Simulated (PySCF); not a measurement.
# The cost of calculations on Bi2N2

Bi2N2 has 4 atoms, and is taken here as neutral and with spin multiplicity 1. A run at the B3LYP level (80 basis functions) finished in 3.2 s in PySCF, on 2 threads of an Arm Neoverse V1, building on an earlier run. Every run below took under ten seconds.

Neighbour distances: Bi–Bi 3.08 Å, Bi–N 2.05 to 2.25 Å. Single points with forces, computed with PySCF 2.14.0. Settings: Bi def2-SVP with ECP60, N def2-SVP (80 functions); density fitting; started from an earlier run. Each run used 2 threads of an Arm Neoverse V1.
- PBE: 3.8 s; energy −538.49133 hartree, HOMO–LUMO gap 0.48 eV
- M06-L: 4.9 s; energy −538.78357 hartree, HOMO–LUMO gap 0.65 eV
- HF: 2.1 s; energy −535.68936 hartree, HOMO–LUMO gap 7.04 eV
- B3LYP: 3.2 s; energy −538.67052 hartree, HOMO–LUMO gap 1.92 eV

No ratio to PBE is drawn for M06-L or B3LYP, because of a start from an earlier run.

The B3LYP run was launched with `OMP_NUM_THREADS=2 python run.py`.

Each time is the wall time of a single run on a shared host, where other jobs can slow it. The results hold for the settings shown, and need not be converged.
